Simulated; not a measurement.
# CH4KNSi: results and run times by method

CH4KNSi has 8 atoms, and is taken here as neutral and with spin multiplicity 1. A run at the r²SCAN-D4/def2-SVP level (90 basis functions) finished in 0.82 s, on 2 threads of an AMD EPYC 9R45 (Zen 5).

Neighbour distances include: K–Si 2.92 Å, K–N 2.60 Å, Si–N 1.64 Å, C–N 1.44 Å. Single points, computed with an electronic-structure code. Each run used 2 threads of an AMD EPYC 9R45 (Zen 5).
- r²SCAN-D4 (def2-SVP, 90 functions; no search from other starts): 0.82 s; energy −984.30067 hartree
- HF (STO-3G, 36 functions): 0.10 s; energy −972.08414 hartree

No cost ratio is given, since the runs differ in settings.

The r²SCAN-D4/def2-SVP run was launched with `dft run input.yaml --threads 2 --pin off --max-ram 4350MiB --events-out events.jsonl --progress --plain --runs-dir runs`.

Each time is the wall time of a single run on a host shared with other jobs, which makes it rough. The program was a development build of December 2026, and later builds may differ in speed. Unless noted, its times include a search for a lower state from other starts. The results hold for the settings shown, and need not be converged.
